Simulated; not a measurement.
What HF and r²SCAN cost for CH2Cl2Si2

CH2Cl2Si2 (SMILES [SiH]C=[Si](Cl)Cl) has 7 atoms, and is taken here as neutral and with spin multiplicity 1. A run at the r²SCAN-D4/def2-SVP level (96 basis functions) finished in 3.6 s, on 1 thread of an Arm Neoverse V2. Every run below took under ten seconds.

Neighbour distances: Si–Cl 2.01 to 2.02 Å, Si–C 1.76 to 1.89 Å, Si–H 1.49 Å, C–H 1.09 Å. Single points, computed with an electronic-structure code. Hardware for each run: 1 thread of an Arm Neoverse V2.

Method     Basis                    Energy (hartree)  HOMO–LUMO gap (eV)  Wall time  Notes
r²SCAN-D4  def2-SVP (96 functions)  −1538.06443       2.07                3.6 s      no search from other starts
HF         STO-3G (43 functions)    −1518.88737       –                   0.32 s

No ratio is drawn from the two times, since the runs differ in settings.

The r²SCAN-D4/def2-SVP run was launched with:
    dft run input.yaml --threads 1 --pin off --max-ram 2610MiB --events-out events.jsonl --progress --plain --runs-dir runs

Each time is the wall time of a single run on a shared host, where other jobs can slow it. The times of the program are those of a development build of December 2026. Unless noted, its times include a search for a lower state from other starts. Results belong to these settings; their convergence is not shown here.
